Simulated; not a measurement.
# What r²SCAN and CCSD(T) cost for C5H7BO

C5H7BO (SMILES CC1=CC=CB1O) has 14 atoms, and is taken here as neutral and with spin multiplicity 1. A run at the CCSD(T)/def2-SVP level (133 basis functions) needed 15 s, on 2 threads of an Intel Xeon 6975P-C (Granite Rapids). Every run below took under a minute.

Neighbour distances include: B–O 1.35 Å, C–C 1.35 to 1.50 Å, B–C 1.58 to 1.60 Å, O–H 0.97 Å. Single points, run with an electronic-structure code. Hardware for each run: 2 threads of an Intel Xeon 6975P-C (Granite Rapids).
- MP2 (def2-TZVPP, 315 functions; 7 frozen orbitals): 11 s; energy −294.22405 hartree, correlation energy −1.13000 hartree
- CCSD(T) (def2-SVP, 133 functions; 7 frozen orbitals): 15 s; energy −293.78063 hartree, correlation energy −1.01444 hartree

No cost ratio is given, since the runs differ in settings.

Another geometry was used too. Neighbour distances include: B–O 1.33 Å, C–C 1.34 to 1.49 Å, B–C 1.59 to 1.60 Å, O–H 0.96 Å. Single point, run with an electronic-structure code. Settings: def2-SVP (133 functions); no search from other starts. r²SCAN-D4 took 2.4 s on 2 threads of an Intel Xeon 6975P-C (Granite Rapids). Result: energy −294.43984 hartree, HOMO–LUMO gap 2.45 eV.

The CCSD(T)/def2-SVP run was launched with `dft run input.yaml --threads 2 --pin off --max-ram 5220MiB --events-out events.jsonl --progress --plain --runs-dir runs`.

Times are wall-clock times, each measured once on a shared host, where other jobs can slow it. The times of the program are those of a development build of December 2026. Unless noted, its times include a search for a lower state from other starts. The results hold for the settings shown, and need not be converged.
